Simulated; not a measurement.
# C3H8GeSi: results and run times by method

C3H8GeSi (SMILES [GeH3][CH]1C=C[SiH2]1) has 13 atoms, and is taken here as neutral and with spin multiplicity 1. A run at the MP2/aug-cc-pVTZ level (431 basis functions) needed 22 s, on 4 threads of an Arm Neoverse V1.

Neighbour distances include: Ge–C 1.96 Å, Si–C 1.88 to 1.94 Å, C–C 1.34 to 1.50 Å, Ge–H 1.50 Å. Single points, computed with an electronic-structure code.
- B2PLYP (cc-pVQZ, 532 functions; 17 frozen orbitals): 40 s on 4 threads of an Arm Neoverse V2; energy −2485.08725 hartree
- MP2 (aug-cc-pVTZ, 431 functions; 17 frozen orbitals): 22 s on 4 threads of an Arm Neoverse V1; energy −2483.43444 hartree, correlation energy −0.83939 hartree

No ratio is drawn from the two times, since the runs differ in hardware and settings.

The MP2/aug-cc-pVTZ run was launched with `dft run input.yaml --threads 4 --pin off --max-ram 10800MiB --backend cpu --events-out ev --progress --plain --runs-dir out`.

Each time is the wall time of a single run on a host shared with other jobs, which makes it rough. The program was a development build of December 2026, and later builds may differ in speed. Unless noted, its times include a search for a lower state from other starts. The results hold for the settings shown, and need not be converged.
